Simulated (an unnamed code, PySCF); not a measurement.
# The cost of calculations on C4H3NO2

C4H3NO2 (SMILES O=C1C=CC(=O)N1) has 10 atoms, and is taken here as neutral and with spin multiplicity 1. A run at the CCSD(T)/def2-TZVPP level (259 basis functions) finished in 4.4 min in the unnamed code, on 4 threads of an Arm Neoverse V2.

Neighbour distances include: C–O 1.20 Å, C–N 1.38 Å, C–C 1.33 to 1.50 Å, N–H 1.01 Å. Single points, computed with the unnamed code. Each run used 4 threads of an Arm Neoverse V2.

| Method | Basis | Energy (hartree) | Correlation energy (hartree) | HOMO–LUMO gap (eV) | Dipole (D) | Wall time | Notes |
| --- | --- | --- | --- | --- | --- | --- | --- |
| LDA | def2-TZVPP (259 functions) | −356.68810 | – | 2.63 | – | 1.2 s |  |
| BLYP-D4 | def2-TZVPP (259 functions) | −359.51867 | – | 2.77 | – | 2.2 s |  |
| B97M-V | def2-TZVPP (259 functions) | −359.53752 | – | 3.39 | – | 8.5 s |  |
| r²SCAN-D4 | def2-TZVPP (259 functions) | −359.39805 | – | 3.12 | 1.49 | 4.8 s | also forces |
| HSE06-D4 | def2-TZVPP (259 functions) | −359.17096 | – | 4.48 | – | 3.0 s |  |
| PBE0-D4 | def2-TZVPP (259 functions) | −359.18870 | – | 5.27 | – | 2.9 s |  |
| r²SCANh-D4 | def2-TZVPP (259 functions) | −359.37524 | – | 4.08 | – | 4.8 s |  |
| B2PLYP | def2-TZVPP (259 functions) | −359.31591 | – | – | – | 6.5 s | 7 frozen orbitals |
| MP2 | def2-QZVPP (489 functions) | −358.91478 | −1.34736 | – | – | 28 s | 7 frozen orbitals |
| RPA@PBE | def2-TZVPP (259 functions) | −359.40556 | −1.93492 | – | – | 7.5 s | 7 frozen orbitals |
| CCSD(T) | def2-TZVPP (259 functions) | −358.88180 | −1.32973 | – | – | 4.4 min | 7 frozen orbitals |

At the same numerical settings on the same kind of machine, B2PLYP/def2-TZVPP took about 5.2 times as long as LDA/def2-TZVPP, RPA@PBE/def2-TZVPP about 6.0 times and CCSD(T)/def2-TZVPP about 210 times. No ratio to LDA/def2-TZVPP is drawn for r²SCAN-D4/def2-TZVPP or MP2/def2-QZVPP, since the runs differ in settings.

Another geometry was used too. Neighbour distances include: C–O 1.20 Å, C–N 1.39 Å, C–C 1.33 to 1.50 Å, N–H 1.01 Å. NMR calculations, computed with PySCF 2.14.0 (with in-house routines). Settings: pcSseg-2 (294 functions); density fitting. Each one ran with 2 threads of an Intel Xeon 6975P-C (Granite Rapids).

| Method | Mean C shielding (ppm) | Mean H shielding (ppm) | HOMO–LUMO gap (eV) |
| --- | --- | --- | --- |
| KT3 | 33.1 | 25.23 | 2.94 |
| B97-2 | 25.6 | 25.01 | 4.92 |

The CCSD(T)/def2-TZVPP run was launched with `dft run in.yaml --threads 4 --pin off --events-out ev --progress --plain --max-ram 10444MiB`.

Times are wall-clock times, each measured once on a shared host, where other jobs can slow it. The unnamed code was a development build of December 2026, and later builds may differ in speed. Unless noted, its times include a search for a lower state from other starts. The results hold for the settings shown, and need not be converged.
